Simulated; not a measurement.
# What HF and r²SCAN cost for Al2Cl4F2

Al2Cl4F2 has 8 atoms, and is taken here as neutral and with spin multiplicity 1. A run at the r²SCAN-D4/def2-SVP level (136 basis functions) finished in 6.0 s, on 2 threads of an AMD EPYC 7R43 (Zen 3). Every run below took under ten seconds.

Neighbour distances: Al–Cl 2.01 to 2.24 Å, Al–Al 2.77 Å, Al–F 1.66 Å. No bond of normal length joins Al2Cl4F and F, which come within 2.12 Å. Single points, run with an electronic-structure code. Hardware for each run: 2 threads of an AMD EPYC 7R43 (Zen 3).

| Method | Basis | Energy (hartree) | HOMO–LUMO gap (eV) | Wall time | Notes |
| --- | --- | --- | --- | --- | --- |
| r²SCAN-D4 | def2-SVP (136 functions) | −2524.41683 | 0.88 | 6.0 s | no search from other starts |
| HF | STO-3G (64 functions) | −2492.49451 | – | 1.4 s |  |

No ratio is drawn from the two times, since the runs differ in settings.

The r²SCAN-D4/def2-SVP run was launched with `dft run input.yaml --threads 2 --pin off --max-ram 6090MiB --events-out events.jsonl --progress --plain --runs-dir runs`.

Each time is the wall time of a single run on a host shared with other jobs, which makes it rough. The times of the program are those of a development build of December 2026. Unless noted, its times include a search for a lower state from other starts. The results hold for the settings shown, and need not be converged.
